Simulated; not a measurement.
# What PBE and r²SCAN cost for LuOs3B2

The system is a crystal of composition LuOs3B2. A relaxation of cell and atoms at the r²SCAN level (6 atoms, 9×9×10 k mesh) needed 43 s, on 8 threads of an Arm Neoverse V1. Every run below took under a minute.

Starting cell: 6 atoms, space group P6/mmm, edges of 5.473, 5.473 and 3.074 Å, angles of 90°, 90° and 120°, 13.29 Å³ per atom. Relaxations of cell and atoms, run with an electronic-structure code. Settings: a 9×9×10 k mesh; no spin polarisation.
- PBE (plane waves to 420 eV with PAW): 8.7 s on 8 threads of an Intel Xeon 6975P-C (Granite Rapids); relaxed volume 13.30 Å³/atom, no gap
- PBEsol (plane waves to 420 eV with PAW): 8.9 s on 8 threads of an Intel Xeon 6975P-C (Granite Rapids); relaxed volume 12.95 Å³/atom, no gap
- r²SCAN (plane waves to 500 eV with PAW; also fields on a grid): 43 s on 8 threads of an Arm Neoverse V1; relaxed volume 13.10 Å³/atom, no gap

No ratio to PBE is drawn for r²SCAN, since the runs differ in hardware and settings.

The r²SCAN run was launched with `dft run input.yaml --threads 8 --pin off --max-ram 14336MiB --backend cpu --events-out ev --progress --plain --runs-dir out`.

Times are wall-clock times, each measured once on a host shared with other jobs, which makes it rough. The times of the program are those of a development build of December 2026. The results hold for the settings shown, and need not be converged.
